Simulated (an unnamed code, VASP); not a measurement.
# Au2I2 at 3 levels of theory: results, times and hardware

The system is a sheet of composition Au2I2. A run at the HSE06 level (4 atoms, 4×4×1 k mesh) finished in 17 min in VASP, with 1 MPI rank on an Intel Xeon Platinum 8559C (Emerald Rapids).

Cell: 4 atoms, edges of 4.584, 4.584 and 32.203 Å, angles of 90°, 90° and 80.6°. Single points with forces and stress, run with VASP 6.6.1. Settings: no spin polarisation.
- r²SCAN (plane waves to 440 eV with PAW (Au, I); 6×6×1 shifted mesh; symmetry off; also fields on a grid): 14 min with 1 MPI rank on an Intel Xeon Platinum 8488C (Sapphire Rapids); gap 2.55 eV, largest force 0.273 eV/Å
- HSE06 (plane waves to 400 eV with PAW (Au, I); 4×4×1 mesh): 17 min with 1 MPI rank on an Intel Xeon Platinum 8559C (Emerald Rapids); gap 3.23 eV, largest force 0.339 eV/Å

No cost ratio is given, since the runs differ in hardware and settings. The times of r²SCAN and HSE06 include a first step with PBE, which took 3.9 min and 73 s.

The cell is the same as above. Single points with forces, stress, bands on a path, DOS, Bader charges and populations, run with the unnamed code. Settings: a 6×6×1 k mesh; no spin polarisation. Each run used 1 thread of an AMD EPYC 9R45 (Zen 5).
- PBE (plane waves to 420 eV with PAW): gap 2.22 eV, largest force 0.001 eV/Å
- r²SCAN (plane waves to 500 eV with PAW): gap 2.51 eV, largest force 0.233 eV/Å

Each step of the HSE06 run was launched with `mpirun -np 1 vasp_std > vasp.out`.

Each time is the wall time of a single run on a host shared with other jobs, which makes it rough. The unnamed code was a development build of December 2026. Gaps are read on the k mesh, which can miss the band edges. The results hold for the settings shown, and need not be converged.
